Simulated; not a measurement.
# C5H7FO2S: results and run times by method

C5H7FO2S (SMILES O=S1(=O)C=C(F)CCC1) has 16 atoms, and is taken here as neutral and with spin multiplicity 1. A run at the CCSD(T)/def2-SVP level (165 basis functions) needed 85 s, on 4 threads of an Arm Neoverse V1. Every run below took under five minutes.

Neighbour distances include: S–O 1.47 Å, C–S 1.78 to 1.82 Å, C–F 1.34 Å, C–C 1.34 to 1.53 Å. Single points, run with an electronic-structure code. Each run used 4 threads of an Arm Neoverse V1.
- MP2 (def2-TZVPP, 388 functions; 13 frozen orbitals): 16 s; energy −841.97178 hartree, correlation energy −1.72846 hartree
- CCSD(T) (def2-SVP, 165 functions; 13 frozen orbitals): 85 s; energy −840.99168 hartree, correlation energy −1.47100 hartree

No ratio is drawn from the two times, since the runs differ in settings.

Another geometry was used too. Neighbour distances include: S–O 1.43 to 1.44 Å, C–S 1.79 to 1.82 Å, C–F 1.35 Å, C–C 1.32 to 1.53 Å. Single point, computed with an electronic-structure code. Settings: def2-SVP (165 functions); no search from other starts. r²SCAN-D4 took 3.0 s on 4 threads of an Arm Neoverse V1. Result: energy −842.42955 hartree.

The CCSD(T)/def2-SVP run was launched with `dft run input.yaml --threads 4 --pin off --max-ram 7830MiB --events-out events.jsonl --progress --plain --runs-dir runs`.

Times are wall-clock times, each measured once on a shared host, where other jobs can slow it. The times of the program are those of a development build of December 2026. Unless noted, its times include a search for a lower state from other starts. Results belong to these settings; their convergence is not shown here.
